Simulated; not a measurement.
# Al2BH5O: results and run times by method

Al2BH5O has 9 atoms, and is taken here as neutral and with spin multiplicity 1. A run at the CCSD(T)/def2-TZVPP level (216 basis functions) took 63 s, on 2 threads of an Arm Neoverse V1. Every run below took under five minutes.

Neighbour distances include: Al–Al 2.59 Å, Al–O 2.01 Å, B–O 1.20 Å, Al–H 1.60 to 1.62 Å. Single points, computed with an electronic-structure code. Settings: def2-TZVPP (216 functions). Hardware for each run: 2 threads of an Arm Neoverse V1.
- PBE-D4: 2.6 s; energy −587.59418 hartree
- r²SCAN-D4: 5.5 s; energy −587.88428 hartree
- B3LYP-D4: 3.4 s; energy −588.06888 hartree
- PBE0-D4: 3.5 s; energy −587.64741 hartree, HOMO–LUMO gap 4.39 eV
- ωB97M-V: 12 s; energy −587.91646 hartree
- CCSD(T) (12 frozen orbitals): 63 s; energy −586.92474 hartree, correlation energy −0.55514 hartree

On like hardware and at like settings, r²SCAN-D4 took about 2.1 times as long as PBE-D4, ωB97M-V about 4.4 times and CCSD(T) about 24 times.

The CCSD(T) run was launched with `dft run in.yaml --threads 2 --pin off --events-out ev --progress --plain --max-ram 4352MiB`.

Each time is the wall time of a single run on a shared host, where other jobs can slow it. The times of the program are those of a development build of December 2026. Unless noted, its times include a search for a lower state from other starts. Results belong to these settings; their convergence is not shown here.
